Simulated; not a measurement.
# What PBE and r²SCAN cost for Be3ZnSe4

The system is a crystal of composition Be3ZnSe4. A run at the r²SCAN level (16 atoms, 4×4×4 k mesh) took 63 s, on 1 thread of an Intel Xeon 6975P-C (Granite Rapids). Every run below took under ten minutes.

Cell: 16 atoms, space group Pmn2_1, edges of 7.499, 6.484 and 6.172 Å, angles of 90°, 18.76 Å³ per atom. Single points with forces and stress, computed with an electronic-structure code. Settings: a 4×4×4 k mesh; no spin polarisation. Each one ran with 1 thread of an Intel Xeon 6975P-C (Granite Rapids).

| Method | Basis | Gap (eV) | Pressure (GPa) | Largest force (eV/Å) | Wall time | Notes |
| --- | --- | --- | --- | --- | --- | --- |
| PBE | PAW, 420 eV | 2.86 | 0.0 | 0.001 | 5.4 min | also bands on a path, DOS and populations |
| r²SCAN | PAW, 500 eV | 3.33 | −1.1 | 0.133 | 63 s |  |

No cost ratio is given, since the runs differ in settings.

The r²SCAN run was launched with `dft run input.yaml --threads 1 --pin off --max-ram 2560MiB --backend cpu --events-out ev --progress --plain --runs-dir out`.

Times are wall-clock times, each measured once on a host shared with other jobs, which makes it rough. The program was a development build of December 2026, and later builds may differ in speed. Gaps are read on the k mesh, which can miss the band edges. Results belong to these settings; their convergence is not shown here.
